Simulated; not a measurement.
# B63N63: results and run times by method

The system is a supercell of composition B63N63 with a charge of +1 per cell. A run at the HSE06 level (126 atoms, 1×1×1 shifted k mesh) took 2.4 min, on one NVIDIA H100 GPU and 4 threads of an AMD EPYC 7R13 (Zen 3), building on an earlier run. Every run below took under five minutes.

Cell: 126 atoms, edges of 9.953, 9.953 and 12.991 Å, angles of 90°, 90° and 120°, 8.85 Å³ per atom. Single points with forces, computed with an electronic-structure code. Settings: spin-polarised; total moment held. Hardware for each run: one NVIDIA H100 GPU and 4 threads of an AMD EPYC 7R13 (Zen 3).

| Method | Basis | k mesh | Gap (eV) | Largest force (eV/Å) | Net moment (μB) | Wall time | Notes |
| --- | --- | --- | --- | --- | --- | --- | --- |
| PBE | PAW (an earlier set), 420 eV | 2×2×2 shifted | none | 0.086 | 1.00 | 53 s | started from an earlier run; also populations, field gradients and analysis of states |
| r²SCAN | PAW (an earlier set), 500 eV | 1×1×1 shifted | 0.11 | 0.813 | 1.00 | 13 s |  |
| HSE06 | PAW (an earlier set), 420 eV | 1×1×1 shifted | 1.03 | 1.019 | 1.00 | 2.4 min | started from an earlier run; also populations, field gradients and analysis of states |

No ratio to PBE is drawn for r²SCAN or HSE06, since the runs differ in settings.

Times are wall-clock times, each measured once on a shared host, where other jobs can slow it. Other jobs may have used the GPU too. The times of the program are those of a development build of December 2026. With spin, its times can include a search for a lower state. Gaps lie between the cell's highest filled and lowest empty level on the k mesh. The 1×1×1 mesh is coarse, and a denser one would cost more. The results hold for the settings shown, and need not be converged.
